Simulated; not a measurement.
What r²SCAN and CCSD(T) cost for C2H5GeO

C2H5GeO (SMILES C[CH2][Ge]=[O]) has 9 atoms, and is taken here as neutral and with spin multiplicity 2. A run at the CCSD(T)/def2-SVP level (99 basis functions) finished in 1.7 min, on 2 threads of an Intel Xeon at 2.5 GHz (Skylake/Cascade Lake).

Neighbour distances: Ge–O 1.69 Å, Ge–C 2.12 Å, C–C 1.52 Å, C–H 1.11 Å. Single points, run with an electronic-structure code. Settings: unrestricted. Hardware for each run: 2 threads of an Intel Xeon at 2.5 GHz (Skylake/Cascade Lake).

Method   Basis                       Energy (hartree)  Correlation energy (hartree)  Wall time  Notes
MP2      def2-TZVPP (211 functions)  −2229.67092       −0.78410                      3.4 min    12 frozen orbitals
CCSD(T)  def2-SVP (99 functions)     −2229.17264       −0.73515                      1.7 min    12 frozen orbitals

No ratio is drawn from the two times, since the runs differ in settings. The T1 diagnostic reaches 0.059, so coupled cluster is less dependable here than usual.

Another geometry was used too. Neighbour distances: Ge–O 1.59 Å, Ge–C 2.23 Å, C–C 1.50 Å, C–H 1.09 Å. Single point, run with an electronic-structure code. Settings: def2-SVP (99 functions); unrestricted; no search from other starts. r²SCAN-D4 took 8.8 s on 2 threads of an Intel Xeon at 2.5 GHz (Skylake/Cascade Lake). Result: energy −2230.92656 hartree.

The CCSD(T)/def2-SVP run was launched with:
    dft run input.yaml --threads 2 --pin off --max-ram 4350MiB --events-out events.jsonl --progress --plain --runs-dir runs

Times are wall-clock times, each measured once on a host shared with other jobs, which makes it rough. The times of the program are those of a development build of December 2026. Unless noted, its times include a search for a lower state from other starts. Results belong to these settings; their convergence is not shown here.
